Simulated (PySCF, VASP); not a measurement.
The cost of calculations on CH3Na

The system is CH3Na in a periodic box. A run at the G₀W₀@PBE0 level (5 atoms, 1×1×1 k mesh) needed 18 s in PySCF, on 2 threads of an Arm Neoverse V1, building on an earlier run.

Cell: 5 atoms, edges of 12.000, 11.000 and 12.000 Å, angles of 90°. Single points, computed with PySCF 2.14.0. Settings: Gaussian basis cc-pvdz (all-electron); a 1×1×1 k mesh; no spin polarisation; integrals read from an earlier run. Hardware for each run: 2 threads of an Arm Neoverse V1.

Method     Gap (eV)  Correlation energy (eV/atom)  Wall time  Notes
RPA@PBE    –         −1.634                        33 s       2 frozen bands; time includes a second solve with a finite-size correction
G₀W₀@PBE0  5.57      –                             18 s       2 frozen bands

No ratio is drawn from the two times, because of a start from an earlier run. The 5.57 eV of G₀W₀@PBE0 is a quasiparticle gap; its starting point has 3.33 eV.

The cell is the same as above. Single points with forces and stress, computed with VASP 6.6.1. Settings: plane waves to 520 eV with PAW (C, H, Na_pv); a 1×1×1 k mesh; no spin polarisation. Each one ran with 1 MPI rank on an Intel Xeon Platinum 8488C (Sapphire Rapids).

Method      Gap (eV)  Largest force (eV/Å)  Notes
PBE-D3(BJ)  2.02      0.205
HSE06-D4    2.72      0.048                 PRECFOCK = Fast

The gap is 0.70 eV wider with HSE06-D4 than with PBE-D3(BJ).

The G₀W₀@PBE0 run was launched with:
    OMP_NUM_THREADS=2 python -u run.py > log

Each time is the wall time of a single run on a host shared with other jobs, which makes it rough. Gaps lie between the cell's highest filled and lowest empty level on the k mesh. Results belong to these settings; their convergence is not shown here.
